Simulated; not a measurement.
# AsHSe at 10 levels of theory: results, times and hardware

AsHSe has 3 atoms, and is taken here as neutral and with spin multiplicity 1. A run at the CCSD(T)/def2-QZVPP level (208 basis functions) took 49 s, on 1 thread of an Intel Xeon Platinum 8375C (Ice Lake).

Neighbour distances: As–Se 2.34 Å, Se–H 1.47 Å. Single points, computed with an electronic-structure code. Settings: def2-QZVPP (208 functions). Hardware for each run: 1 thread of an Intel Xeon Platinum 8375C (Ice Lake).

| Method | Energy (hartree) | Correlation energy (hartree) | Wall time | Notes |
| --- | --- | --- | --- | --- |
| BLYP | −4638.20304 | – | 33 s | unrestricted |
| PBE | −4637.41503 | – | 31 s | unrestricted |
| B97M-V | −4637.24388 | – | 2.1 min | unrestricted |
| r²SCAN | −4638.08419 | – | 68 s | unrestricted |
| HF | −4634.71785 | – | 61 s | unrestricted |
| B3LYP | −4638.18641 | – | 75 s | unrestricted |
| PBE0 | −4637.54805 | – | 57 s | unrestricted |
| ωB97M-V | −4637.83679 | – | 3.2 min | unrestricted |
| B2PLYP | −4637.27755 | – | 52 s | 28 frozen orbitals; unrestricted |
| CCSD(T) | −4635.02379 | −0.33787 | 49 s | 28 frozen orbitals |

No ratio to PBE is drawn for the higher levels, because of different settings or searches for a lower state. ⟨S²⟩ of the unrestricted determinant reaches 1.00, against 0.00 for a pure spin state.

The CCSD(T) run was launched with `dft run in.yaml --threads 1 --pin off --events-out ev --progress --plain --max-ram 2393MiB`.

Times are wall-clock times, each measured once on a host shared with other jobs, which makes it rough. The times of the program are those of a development build of December 2026. Unless noted, its times include a search for a lower state from other starts. Results belong to these settings; their convergence is not shown here.
